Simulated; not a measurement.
# CHGeP: results and run times by method

CHGeP has 4 atoms, and is taken here with a charge of +1 and with spin multiplicity 2. A run at the CCSDT(Q)/cc-pVDZ level (64 basis functions) took 2.3 min, on 1 thread of an Arm Neoverse V2. Every run below took under five minutes.

Neighbour distances: Ge–P 2.25 Å, C–P 1.55 Å, C–H 1.07 Å. Single points, run with an electronic-structure code.

| Method | Basis | Energy (hartree) | Correlation energy (hartree) | Wall time | Hardware | Notes |
| --- | --- | --- | --- | --- | --- | --- |
| LDA | cc-pVDZ (64 functions) | −2451.83947 | – | 3.8 s | 1 thread, Arm Neoverse V2 | unrestricted |
| PBE | cc-pVDZ (64 functions) | −2456.11037 | – | 6.5 s | 1 thread, Arm Neoverse V2 | unrestricted |
| r²SCAN | cc-pVDZ (64 functions) | −2456.56060 | – | 12 s | 1 thread, Arm Neoverse V2 | unrestricted; also forces |
| HF | cc-pVDZ (64 functions) | −2454.15801 | – | 8.5 s | 1 thread, Arm Neoverse V2 | unrestricted |
| B3LYP | cc-pVDZ (64 functions) | −2456.68940 | – | 7.5 s | 1 thread, Arm Neoverse V2 | unrestricted |
| BHLYP | cc-pVDZ (64 functions) | −2456.57641 | – | 4.5 s | 1 thread, Arm Neoverse V2 | unrestricted |
| ωB97M-V | cc-pVDZ (64 functions) | −2456.47491 | – | 22 s | 1 thread, Arm Neoverse V2 | unrestricted; also forces |
| B2PLYP | cc-pVDZ (64 functions) | −2456.03931 | – | 7.0 s | 1 thread, Arm Neoverse V2 | 20 frozen orbitals; unrestricted |
| MP2 | cc-pVDZ (64 functions) | −2454.41803 | −0.26002 | 12 s | 1 thread, Arm Neoverse V2 | 15 frozen orbitals; unrestricted |
| RPA@PBE | cc-pVDZ (64 functions) | −2454.60977 | −0.50944 | 8.5 s | 1 thread, Arm Neoverse V2 | 20 frozen orbitals; unrestricted |
| CCSD(T) | cc-pVDZ (64 functions) | −2454.48401 | −0.35008 | 27 s | 1 thread, Arm Neoverse V2 | 20 frozen orbitals; restricted open-shell; also forces |
| CCSD(T) | cc-pVTZ (121 functions) | −2454.64472 | −0.41494 | 28 s | 1 × NVIDIA H100 + 2 threads, AMD EPYC 7R13 (Zen 3) | 20 frozen orbitals; restricted open-shell; also forces |
| CCSDT(Q) | cc-pVDZ (64 functions) | −2454.48748 | −0.32947 | 2.3 min | 1 thread, Arm Neoverse V2 | 20 frozen orbitals; unrestricted |

No ratio to PBE/cc-pVDZ is drawn for the higher levels, because of different hardware or settings or searches for a lower state. ⟨S²⟩ of the unrestricted determinant reaches 1.51, against 0.75 for a pure spin state. The T1 diagnostic reaches 0.095, so coupled cluster is less dependable here than usual.

The CCSDT(Q)/cc-pVDZ run was launched with `dft run in.yaml --threads 1 --pin off --events-out ev --progress --plain --max-ram 2393MiB`.

Times are wall-clock times, each measured once on a shared host, where other jobs can slow it. Other jobs may have used the GPU too. The times of the program are those of a development build of December 2026. Unless noted, its times include a search for a lower state from other starts. Results belong to these settings; their convergence is not shown here.
